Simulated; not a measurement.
# How long does CCSD(T) take for CH3SiZn?

CH3SiZn has 6 atoms, and is taken here with a charge of −1 and with spin multiplicity 1. A run at the CCSD(T)/def2-SVPD level (102 basis functions) took 47 s, on 1 thread of an AMD EPYC (Zen 3). Every run below took under a minute.

Neighbour distances: Zn–C 2.10 Å, Si–C 1.75 Å, Si–H 1.51 to 1.53 Å, C–H 1.12 Å. Single points, computed with an electronic-structure code. Each run used 1 thread of an AMD EPYC (Zen 3).
- MP2 (def2-TZVPPD, 203 functions; 11 frozen orbitals): 26 s; energy −2107.41389 hartree, correlation energy −1.14145 hartree
- CCSD(T) (def2-SVPD, 102 functions; 11 frozen orbitals): 47 s; energy −2106.55885 hartree, correlation energy −0.67164 hartree

No ratio is drawn from the two times, since the runs differ in settings.

The CCSD(T)/def2-SVPD run was launched with `dft run input.yaml --threads 1 --pin off --max-ram 2610MiB --events-out events.jsonl --progress --plain --runs-dir runs`.

Times are wall-clock times, each measured once on a shared host, where other jobs can slow it. The times of the program are those of a development build of December 2026. Unless noted, its times include a search for a lower state from other starts. Results belong to these settings; their convergence is not shown here.
